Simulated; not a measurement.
# HfNCl: results and run times by method

HfNCl has 3 atoms, and is taken here with a charge of +1 and with spin multiplicity 6, which need not be its ground state. A run at the CCSDT(Q)/def2-SVP level (64 basis functions) needed 17 s, on one NVIDIA H100 GPU and 2 threads of an AMD EPYC 7R13 (Zen 3).

Neighbour distances: Hf–Cl 2.36 Å, Hf–N 2.03 Å. Single points, run with an electronic-structure code. Settings: def2-SVP (64 functions); unrestricted; core potential.

| Method | Energy (hartree) | Correlation energy (hartree) | Wall time | Hardware | Notes |
| --- | --- | --- | --- | --- | --- |
| PBE | −562.05947 | – | 12 s | 1 thread, AMD EPYC 7R13 (Zen 3) |  |
| r²SCAN | −562.26556 | – | 48 s | 1 thread, AMD EPYC 7R13 (Zen 3) | also forces |
| HF | −560.89123 | – | 1.7 s | 1 thread, AMD EPYC 7R13 (Zen 3) |  |
| B3LYP | −562.31809 | – | 3.8 s | 1 thread, AMD EPYC 7R13 (Zen 3) |  |
| HSE06 | −562.05255 | – | 3.4 s | 1 thread, AMD EPYC 7R13 (Zen 3) |  |
| PBE0 | −562.06325 | – | 3.6 s | 1 thread, AMD EPYC 7R13 (Zen 3) | also forces |
| B2PLYP | −561.92050 | – | 3.8 s | 1 thread, AMD EPYC 7R13 (Zen 3) | 10 frozen orbitals |
| RPA@PBE | −561.31987 | −0.51311 | 16 s | 1 thread, AMD EPYC 7R13 (Zen 3) | 10 frozen orbitals |
| CCSD(T) | −561.17003 | −0.27880 | 31 s | 1 thread, AMD EPYC 7R13 (Zen 3) | 10 frozen orbitals; also forces |
| CCSDT(Q) | −561.17230 | −0.28107 | 17 s | 1 × NVIDIA H100 + 2 threads, AMD EPYC 7R13 (Zen 3) | 10 frozen orbitals |

No ratio to PBE is drawn for the higher levels, because of different hardware or settings or searches for a lower state. CCSDT(Q) lies 2.27 millihartree below CCSD(T).

The CCSDT(Q) run was launched with `dft run in.yaml --threads 2 --pin off --events-out ev --progress --plain --max-ram 16896MiB --backend cuda --devices 0, --max-vram 18GiB`.

Each time is the wall time of a single run on a shared host, where other jobs can slow it. Other jobs may have used the GPU too. The times of the program are those of a development build of December 2026. Unless noted, its times include a search for a lower state from other starts. Results belong to these settings; their convergence is not shown here.
